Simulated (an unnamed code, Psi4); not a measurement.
C2H3Si at 12 levels of theory: results, times and hardware

C2H3Si (SMILES C#C[SiH2]) has 6 atoms, and is taken here as neutral and with spin multiplicity 2.

Neighbour distances: Si–C 1.80 Å, C–C 1.21 Å, Si–H 1.48 Å, C–H 1.07 Å. Single points, computed with Psi4 1.11. Settings: unrestricted.

Method   Basis                        Energy (hartree)  Correlation energy (hartree)  Dipole (D)  Wall time  Hardware                                             Notes
PBE      aug-cc-pVDZ (100 functions)  −367.13609        –                             0.42        40 s       1 thread, Intel Xeon Platinum 8375C (Ice Lake)
SVWN5    cc-pVTZ (136 functions)      −365.53311        –                             0.40        40 s       1 thread, AMD EPYC 7B13 (Zen 3)
TPSS     aug-cc-pVDZ (100 functions)  −367.43756        –                             0.48        1.9 min    1 thread, Intel Xeon Platinum 8375C (Ice Lake)       also forces
HF       def2-SVP (61 functions)      −366.16565        –                             0.61        5.4 s      1 thread, Intel Xeon Platinum 8259CL (Cascade Lake)  also forces
B3LYP    6-311G** (80 functions)      −367.30106        –                             0.49        4.5 s      1 thread, AMD EPYC 9B45 (Zen 5)                      density fitting
PBE0     def2-SVP (61 functions)      −367.01606        –                             0.47        24 s       1 thread, AMD EPYC 7R43 (Zen 3)
ωB97M-V  aug-cc-pVDZ (100 functions)  −367.33173        –                             0.42        4.7 min    1 thread, AMD EPYC 7R43 (Zen 3)
B2PLYP   aug-cc-pVDZ (100 functions)  −367.18538        –                             –           61 s       1 thread, AMD EPYC 7R43 (Zen 3)                      7 frozen orbitals; density fitting for correlation
MP2      6-31+G* (64 functions)       −366.60409        −0.30303                      –           6.0 s      1 thread, Intel Xeon Platinum 8259CL (Cascade Lake)  7 frozen orbitals
CCSD     pcseg-1 (61 functions)       −366.62493        −0.35303                      –           16 s       1 thread, Intel Xeon Platinum 8259CL (Cascade Lake)  7 frozen orbitals

No ratio to PBE/aug-cc-pVDZ is drawn for the higher levels, since the runs differ in hardware or settings.

The geometry is the same as above. Single points, computed with the unnamed code. Settings: aug-cc-pVDZ (100 functions); unrestricted. Each run used 1 thread of an AMD EPYC 9R45 (Zen 5).

Method   Energy (hartree)  Correlation energy (hartree)  Notes
PBE      −367.13609        –
r²SCAN   −367.31769        –
HF       −366.32275        –
B3LYP    −367.41636        –
MP2      −366.65917        −0.33642                      7 frozen orbitals
CCSD(T)  −366.71228        −0.38954                      7 frozen orbitals

No ratio to PBE is drawn for the higher levels, because of different settings or searches for a lower state. MP2 gives 86 % of the correlation energy of CCSD(T).

The CCSD(T)/aug-cc-pVDZ run was launched with:
    dft run in.yaml --threads 1 --pin off --max-ram 2610MiB --events-out events.jsonl --progress --plain --runs-dir runs

Times are wall-clock times, each measured once on a host shared with other jobs, which makes it rough. Results belong to these settings; their convergence is not shown here.
